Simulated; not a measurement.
# How long does HSE06 take for Na32PF31?

The system is a supercell of composition Na32PF31 with a charge of −2 per cell. A run at the HSE06 level (64 atoms, 1×1×1 shifted k mesh) needed 29 s, on one NVIDIA H100 GPU and 2 threads of an AMD EPYC 7R13 (Zen 3). Every run below took under a minute.

Cell: 64 atoms, edges of 9.260 Å, angles of 90°, 12.41 Å³ per atom. Single point with forces, populations and analysis of states, computed with an electronic-structure code. Settings: plane waves to 420 eV with PAW; a 1×1×1 shifted k mesh; no spin polarisation; symmetry off. HSE06 took 29 s on one NVIDIA H100 GPU and 2 threads of an AMD EPYC 7R13 (Zen 3). Result: gap 2.53 eV, largest force 0.086 eV/Å.

Starting cell: 64 atoms, edges of 9.260 Å, angles of 90°, 12.41 Å³ per atom. Its atoms' positions may differ from those above. Relaxation of the atoms, computed with an electronic-structure code. Further output: populations. Settings: plane waves to 420 eV with PAW; a 1×1×1 shifted k mesh; no spin polarisation; symmetry off. PBEsol took 8.7 s on one NVIDIA H100 GPU and 2 threads of an AMD EPYC 7R13 (Zen 3). Result: gap 1.56 eV.

The HSE06 run was launched with `dft run in.yaml --threads 2 --pin off --max-ram 20900MiB --runs-dir r --events-out ev --progress --plain --backend cuda --devices 0, --max-vram 18GiB`.

Times are wall-clock times, each measured once on a shared host, where other jobs can slow it. Other jobs may have used the GPU too. The program was a development build of December 2026, and later builds may differ in speed. Gaps lie between the cell's highest filled and lowest empty level on the k mesh. Results belong to these settings; their convergence is not shown here.
